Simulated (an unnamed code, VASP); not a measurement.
# The cost of calculations on Cd16Se2S14

The system is an interface cell of composition Cd16Se2S14. A run at the HSE06 level (32 atoms, 3×4×1 k mesh) needed 29 s in the unnamed code, on one NVIDIA GB200 GPU and 8 threads of an Arm Neoverse V2.

Cell: 32 atoms, edges of 6.711, 4.124 and 28.903 Å, angles of 90°. Single points with forces, populations and analysis of states, computed with the unnamed code. Settings: a 3×4×1 k mesh; no spin polarisation. Hardware for each run: one NVIDIA GB200 GPU and 8 threads of an Arm Neoverse V2.
- r²SCAN (plane waves to 500 eV with PAW): 3.9 s; gap 1.35 eV, largest force 0.029 eV/Å
- HSE06 (plane waves to 420 eV with PAW): 29 s; gap 1.85 eV, largest force 0.027 eV/Å

No cost ratio is given, since the runs differ in settings.

The cell is the same as above. Single points with forces and stress, computed with VASP 6.6.1. Settings: no spin polarisation.
- PBEsol (plane waves to 400 eV with PAW (Cd, S, Se); 4×6×1 mesh; also fields on a grid): gap 0.76 eV, largest force 0.008 eV/Å
- r²SCAN (plane waves to 440 eV with PAW (Cd, S, Se); 3×4×1 mesh): gap 1.34 eV, largest force 0.035 eV/Å

The HSE06 run was launched with `dft run in.yaml --threads 8 --pin off --max-ram 118750MiB --runs-dir r --events-out ev --progress --plain --backend cuda --devices 0, --max-vram 170GiB`.

Each time is the wall time of a single run on a shared host, where other jobs can slow it. Other jobs may have used the GPU too. The times of the unnamed code are those of a development build of December 2026. Gaps lie between the cell's highest filled and lowest empty level on the k mesh. The results hold for the settings shown, and need not be converged.
